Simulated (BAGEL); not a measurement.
CH6NOSi at 3 levels of theory: results, times and hardware

CH6NOSi has 10 atoms, and is taken here with a charge of +1 and with spin multiplicity 1. A run at the B3LYP/def2-SVP level (90 basis functions) took 11 s in BAGEL, on 1 thread of an Arm Neoverse V2. Every run below took under a minute.

Neighbour distances include: Si–O 1.63 Å, Si–N 1.73 Å, C–O 1.33 Å, Si–H 1.46 Å. Single points, run with BAGEL 1.2.2. Settings: def2-SVP (90 functions); density fitting with qzvpp-jkfit. Hardware for each run: 1 thread of an Arm Neoverse V2.

Method  Energy (hartree)  HOMO–LUMO gap (eV)  Wall time
HF      −459.12977        9.98                1.5 s
B3LYP   −460.69374        1.62                11 s
PBE0    −460.35240        2.11                11 s

No ratio to HF is drawn for B3LYP or PBE0, because of a very short run.

The B3LYP run was launched with:
    BAGEL_NUM_THREADS=1 BAGEL job.json > job.out

Times are wall-clock times, each measured once on a host shared with other jobs, which makes it rough. Results belong to these settings; their convergence is not shown here.
